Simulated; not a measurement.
# How long does CCSD(T) take for Li6H5?

Li6H5 has 11 atoms, and is taken here with a charge of −1 and with spin multiplicity 1. A run at the CCSD(T)/def2-TZVPD level (147 basis functions) took 15 s, on 4 threads of an Arm Neoverse V2, building on an earlier run. Every run below took under a minute.

Neighbour distances: Li–Li 2.47 to 2.86 Å, Li–H 1.81 to 1.98 Å. Single points, run with an electronic-structure code. Settings: def2-TZVPD (147 functions). Hardware for each run: 4 threads of an Arm Neoverse V2.
- PBE-D4 (no search from other starts; started from an earlier run): 1.6 s; energy −48.04816 hartree, HOMO–LUMO gap 0.22 eV
- r²SCAN-D4 (no search from other starts; started from an earlier run): 2.7 s; energy −48.15686 hartree, HOMO–LUMO gap 0.30 eV
- PBE0-D4: 2.6 s; energy −48.07810 hartree, HOMO–LUMO gap 0.83 eV
- CCSD(T) (no frozen orbitals; no search from other starts; started from an earlier run): 15 s; energy −48.06039 hartree, correlation energy −0.42236 hartree

No ratio to PBE-D4 is drawn for r²SCAN-D4, PBE0-D4 or CCSD(T), because of different settings or a start from an earlier run. The highest filled level lies above zero in at least one run, where the extra charge is then held only by the finite basis.

The CCSD(T) run was launched with `dft run in.yaml --threads 4 --pin off --events-out ev --progress --plain --max-ram 3916MiB`.

Times are wall-clock times, each measured once on a shared host, where other jobs can slow it. The times of the program are those of a development build of December 2026. Unless noted, its times include a search for a lower state from other starts. The results hold for the settings shown, and need not be converged.
